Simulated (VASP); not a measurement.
# What PBE and PBE0 cost for LaW17S35

The system is a supercell of composition LaW17S35 with a charge of +1 per cell. A run at the PBE0 level (53 atoms, 1×1×1 k mesh) finished in 10 min in VASP, on one NVIDIA H100 GPU and 4 MPI ranks on an AMD EPYC 7R13 (Zen 3).

Cell: 53 atoms, edges of 9.381, 9.381 and 12.165 Å, angles of 90°, 90° and 120°, 17.49 Å³ per atom. Single points with forces and stress, computed with VASP 6.6.1. Settings: plane waves to 400 eV with PAW (La, S, W_sv); a 1×1×1 k mesh; no spin polarisation.

| Method | Largest force (eV/Å) | Wall time | Hardware | Notes |
| --- | --- | --- | --- | --- |
| PBE | 0.030 | 5.3 min | 1 MPI rank, AMD EPYC (Zen 5) | also fields on a grid |
| PBE0 | 0.648 | 10 min | 1 × NVIDIA H100 + 4 MPI ranks, AMD EPYC 7R13 (Zen 3) | PRECFOCK = Fast |

No ratio is drawn from the two times, since the runs differ in hardware and settings. The time of PBE0 includes a first step with PBE, which took 2.5 min. A busy host probably lengthened the run of PBE0.

Each step of the PBE0 run was launched with `mpirun -np 4 vasp_gam > vasp.out`.

Each time is the wall time of a single run on a host shared with other jobs, which makes it rough. Other jobs may have used the GPU too. The 1×1×1 mesh is coarse, and a denser one would cost more. Results belong to these settings; their convergence is not shown here.
